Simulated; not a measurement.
# C6H9ClF: results and run times by method

C6H9ClF (SMILES CC1(F)CC2[Cl+]C2C1) has 17 atoms, and is taken here with a charge of +1 and with spin multiplicity 1. A run at the r²SCAN-D4/def2-SVP level (161 basis functions) finished in 2.8 s, on 4 threads of an Arm Neoverse V1. Every run below took under ten seconds.

Neighbour distances: C–Cl 1.84 Å, C–F 1.39 Å, C–C 1.48 to 1.55 Å, C–H 1.08 to 1.09 Å. Single points, run with an electronic-structure code. Hardware for each run: 4 threads of an Arm Neoverse V1.
- r²SCAN-D4 (def2-SVP, 161 functions; no search from other starts): 2.8 s; energy −793.17906 hartree
- HF (STO-3G, 53 functions): 0.28 s; energy −782.05778 hartree

No ratio is drawn from the two times, since the runs differ in settings.

The r²SCAN-D4/def2-SVP run was launched with `dft run input.yaml --threads 4 --pin off --max-ram 7830MiB --events-out events.jsonl --progress --plain --runs-dir runs`.

Times are wall-clock times, each measured once on a shared host, where other jobs can slow it. The times of the program are those of a development build of December 2026. Unless noted, its times include a search for a lower state from other starts. The results hold for the settings shown, and need not be converged.
